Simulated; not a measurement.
How long does HSE06 take for Zr2SeS3?

The system is a crystal of composition Zr2SeS3. A run at the HSE06 level (6 atoms, 8×6×4 k mesh) took 17 min, on 4 threads of an Intel Xeon at 2.5 GHz (Skylake/Cascade Lake).

Starting cell: 6 atoms, space group Pm, edges of 3.730, 6.104 and 6.460 Å, angles of 90°, 24.51 Å³ per atom. Relaxations of cell and atoms, computed with an electronic-structure code. Settings: a 6×4×4 k mesh; no spin polarisation.

Method        Basis        Relaxed volume (Å³/atom)  Gap (eV)  Wall time  Hardware
LDA           PAW, 420 eV  21.80                     0.28      18 s       4 threads, Intel Xeon 6975P-C (Granite Rapids)
PBEsol        PAW, 420 eV  23.12                     0.50      57 s       4 threads, Intel Xeon at 2.5 GHz (Skylake/Cascade Lake)
r²SCAN+rVV10  PAW, 500 eV  23.62                     0.98      3.1 min    4 threads, Intel Xeon at 2.5 GHz (Skylake/Cascade Lake)

No ratio to LDA is drawn for r²SCAN+rVV10, since the runs differ in hardware and settings.

Another cell: 6 atoms, space group Pm, edges of 3.601, 5.637 and 6.234 Å, angles of 89.9°, 90° and 90°, 21.09 Å³ per atom. Single points with forces, stress and bands on a path, computed with an electronic-structure code. Settings: plane waves to 420 eV with PAW; no spin polarisation. Each one ran with 4 threads of an Intel Xeon at 2.5 GHz (Skylake/Cascade Lake).

Method         k mesh  Gap (eV)  Pressure (GPa)  Largest force (eV/Å)  Wall time  Notes
PBEsol-D3(BJ)  10×6×6  0.09      0.0             0.002                 37 s       also fields on a grid
HSE06          8×6×4   0.82      5.6             0.215                 17 min

No ratio is drawn from the two times, since the runs differ in settings.

The HSE06 run was launched with:
    dft run input.yaml --threads 4 --pin off --max-ram 6144MiB --backend cpu --events-out ev --progress --plain --runs-dir out

Times are wall-clock times, each measured once on a shared host, where other jobs can slow it. The times of the program are those of a development build of December 2026. Gaps are read on the k mesh, which can miss the band edges. Results belong to these settings; their convergence is not shown here.
